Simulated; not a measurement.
# C5H10BCl at 2 levels of theory: results, times and hardware

C5H10BCl (SMILES ClC1CCBCC1) has 17 atoms, and is taken here as neutral and with spin multiplicity 1. A run at the r²SCAN-D4/def2-SVP level (152 basis functions) needed 2.3 s, on 4 threads of an Arm Neoverse V1. Every run below took under ten seconds.

Neighbour distances include: C–Cl 1.80 Å, C–C 1.52 to 1.53 Å, B–C 1.57 Å, C–H 1.09 to 1.10 Å. Single points, computed with an electronic-structure code. Each run used 4 threads of an Arm Neoverse V1.
- r²SCAN-D4 (def2-SVP, 152 functions; no search from other starts): 2.3 s; energy −681.13171 hartree
- HF (STO-3G, 49 functions): 0.20 s; energy −671.85582 hartree

No ratio is drawn from the two times, since the runs differ in settings.

The r²SCAN-D4/def2-SVP run was launched with `dft run input.yaml --threads 4 --pin off --max-ram 7830MiB --events-out events.jsonl --progress --plain --runs-dir runs`.

Each time is the wall time of a single run on a shared host, where other jobs can slow it. The program was a development build of December 2026, and later builds may differ in speed. Unless noted, its times include a search for a lower state from other starts. Results belong to these settings; their convergence is not shown here.
